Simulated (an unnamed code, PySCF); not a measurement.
What CCSD(T) cost for C7H10

C7H10 (SMILES C=CC1(C=C)CC1) has 17 atoms, and is taken here as neutral and with spin multiplicity 1. A run at the CCSD(T)/def2-TZVPP level (357 basis functions) needed 22 s in the unnamed code, on one NVIDIA H100 GPU and 2 threads of an AMD EPYC 7R13 (Zen 3).

Neighbour distances: C–C 1.33 to 1.52 Å, C–H 1.08 to 1.09 Å. Single points, computed with the unnamed code. Each run used one NVIDIA H100 GPU and 2 threads of an AMD EPYC 7R13 (Zen 3).

Method     Basis                       Energy (hartree)  Correlation energy (hartree)  HOMO–LUMO gap (eV)  Dipole (D)  Wall time  Notes
BLYP-D4    def2-TZVPP (357 functions)  −272.67254        –                             4.81                –           3.0 s
revPBE-D4  def2-TZVPP (357 functions)  −272.74900        –                             4.86                –           3.2 s
B97M-V     def2-TZVPP (357 functions)  −272.79873        –                             5.31                –           5.5 s
r²SCAN-D4  def2-TZVPP (357 functions)  −272.61645        –                             5.22                0.43        4.5 s      also forces
HSE06-D4   def2-TZVPP (357 functions)  −272.44037        –                             6.13                –           3.3 s
PBE0-D4    def2-TZVPP (357 functions)  −272.45810        –                             6.91                –           3.5 s
ωB97X-V    def2-TZVPP (357 functions)  −272.70782        –                             11.39               –           9.5 s
PBE-QIDH   def2-TZVPP (357 functions)  −272.40368        –                             –                   –           8.0 s      7 frozen orbitals
MP2        def2-QZVPP (699 functions)  −272.15072        −1.22132                      –                   –           8.5 s      7 frozen orbitals
RPA@PBE    def2-TZVPP (357 functions)  −272.74315        −1.88871                      –                   –           4.0 s      7 frozen orbitals
CCSD(T)    def2-TZVPP (357 functions)  −272.17621        −1.25884                      –                   –           22 s       7 frozen orbitals

No ratio to BLYP-D4/def2-TZVPP is drawn for the higher levels, because of different settings or a GPU on a shared host.

Another geometry was used too. Neighbour distances: C–C 1.32 to 1.51 Å, C–H 1.08 Å. Single points, run with PySCF 2.14.0. Settings: 6-31G* (118 functions). Each run used 1 thread of an Intel Xeon at 2.7 GHz.

Method  Energy (hartree)  HOMO–LUMO gap (eV)  Dipole (D)  Notes
PBE     −272.29116        5.08                0.37
r²SCAN  −272.49422        5.46                0.37
B3LYP   −272.67480        6.82                0.33
B2PLYP  −272.33472        –                   –           7 frozen orbitals

The CCSD(T)/def2-TZVPP run was launched with:
    dft run in.yaml --threads 2 --pin off --events-out ev --progress --plain --max-ram 22528MiB --backend cuda --devices 0, --max-vram 18GiB

Each time is the wall time of a single run on a host shared with other jobs, which makes it rough. Other jobs may have used the GPU too. The unnamed code was a development build of December 2026, and later builds may differ in speed. Unless noted, its times include a search for a lower state from other starts. Results belong to these settings; their convergence is not shown here.
